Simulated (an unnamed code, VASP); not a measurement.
How long does HSE06 take for Si62?

The system is a supercell of composition Si62. A run at the HSE06 level (62 atoms, 1×1×1 k mesh) needed 16 min in VASP, on one NVIDIA H100 GPU and 4 MPI ranks on an AMD EPYC 7R13 (Zen 3).

Cell: 62 atoms, edges of 10.866 Å, angles of 90°, 20.69 Å³ per atom. Single points with forces, stress and populations, computed with VASP 6.6.1. Settings: a 1×1×1 k mesh; spin-polarised.

Method  Basis             Gap (eV)  Pressure (GPa)  Largest force (eV/Å)  Net moment (μB)  Wall time  Hardware                                               Notes
PBEsol  PAW (Si), 520 eV  –         −0.4            0.024                 1.33             26 min     1 MPI rank, Intel Xeon Platinum 8259CL (Cascade Lake)
HSE06   PAW (Si), 400 eV  0.70      −0.6            0.114                 2.00             16 min     1 × NVIDIA H100 + 4 MPI ranks, AMD EPYC 7R13 (Zen 3)   PRECFOCK = Fast

No cost ratio is given, since the runs differ in hardware and settings. The time of HSE06 includes a first step with PBE, which took 4.5 min. A busy host probably lengthened the run of HSE06.

Cell: 62 atoms, edges of 10.866 Å, angles of 90°, 20.69 Å³ per atom. Its atoms' positions may differ from those above. Single point with forces, populations and analysis of states, computed with the unnamed code. Settings: plane waves to 500 eV with PAW; a 1×1×1 shifted k mesh; no spin polarisation; symmetry off. r²SCAN result: gap 0.20 eV, largest force 0.189 eV/Å.

Each step of the HSE06 run was launched with:
    mpirun -np 4 vasp_gam > vasp.out

Each time is the wall time of a single run on a shared host, where other jobs can slow it. Other jobs may have used the GPU too. The unnamed code was a development build of December 2026. Gaps lie between the cell's highest filled and lowest empty level on the k mesh. Results belong to these settings; their convergence is not shown here.
